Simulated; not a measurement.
# B3 at 9 levels of theory: results, times and hardware

B3 has 3 atoms, and is taken here with a charge of +1 and with spin multiplicity 3, which need not be its ground state. A run at the RPA@PBE/def2-TZVP level (93 basis functions) needed 0.50 s, on 4 threads of an AMD EPYC 9B14, building on an earlier run. Every run below took under ten seconds.

Neighbour distances: B–B 1.63 Å. Single points, computed with an electronic-structure code. Settings: def2-TZVP (93 functions); unrestricted; no search from other starts; started from an earlier run. Each one ran with 4 threads of an AMD EPYC 9B14.

| Method | Energy (hartree) | Correlation energy (hartree) | Wall time | Notes |
| --- | --- | --- | --- | --- |
| BLYP-D4 | −73.92300 | – | 0.40 s |  |
| PBE-D4 | −73.82354 | – | 0.40 s |  |
| r²SCAN-D4 | −73.89196 | – | 0.75 s |  |
| HF | −73.48342 | – | 0.30 s |  |
| LC-ωPBE | −73.83031 | – | 0.65 s |  |
| r²SCANh-D4 | −73.88707 | – | 0.75 s |  |
| ωB97X-V | −73.90052 | – | 0.95 s |  |
| MP2 | −73.65153 | −0.16812 | 0.25 s | 3 frozen orbitals |
| RPA@PBE | −73.86425 | −0.41952 | 0.50 s | 3 frozen orbitals |

No ratio to PBE-D4 is drawn for the higher levels, because of a start from an earlier run. ⟨S²⟩ of the unrestricted determinant reaches 2.79, against 2.00 for a pure spin state.

The RPA@PBE run was launched with `dft run in.yaml --threads 4 --pin off --events-out ev --progress --plain --max-ram 3916MiB`.

Each time is the wall time of a single run on a host shared with other jobs, which makes it rough. The times of the program are those of a development build of December 2026. The results hold for the settings shown, and need not be converged.
